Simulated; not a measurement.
# The cost of calculations on CH3LiSi3

CH3LiSi3 has 8 atoms, and is taken here as neutral and with spin multiplicity 1. A run at the r²SCAN-D4/def2-SVP level (92 basis functions) needed 3.9 s, on 1 thread of an Arm Neoverse V2.

Neighbour distances include: Si–Si 2.26 to 2.53 Å, Si–C 1.78 to 1.86 Å, Li–Si 2.60 to 2.63 Å, Li–C 2.29 Å. Single points, run with an electronic-structure code. Each run used 1 thread of an Arm Neoverse V2.

| Method | Basis | Energy (hartree) | Wall time | Notes |
| --- | --- | --- | --- | --- |
| r²SCAN-D4 | def2-SVP (92 functions) | −915.29806 | 3.9 s | no search from other starts |
| HF | STO-3G (40 functions) | −903.11775 | 0.22 s |  |

No cost ratio is given, since the runs differ in settings.

The r²SCAN-D4/def2-SVP run was launched with `dft run input.yaml --threads 1 --pin off --max-ram 2610MiB --events-out events.jsonl --progress --plain --runs-dir runs`.

Each time is the wall time of a single run on a host shared with other jobs, which makes it rough. The times of the program are those of a development build of December 2026. Unless noted, its times include a search for a lower state from other starts. The results hold for the settings shown, and need not be converged.
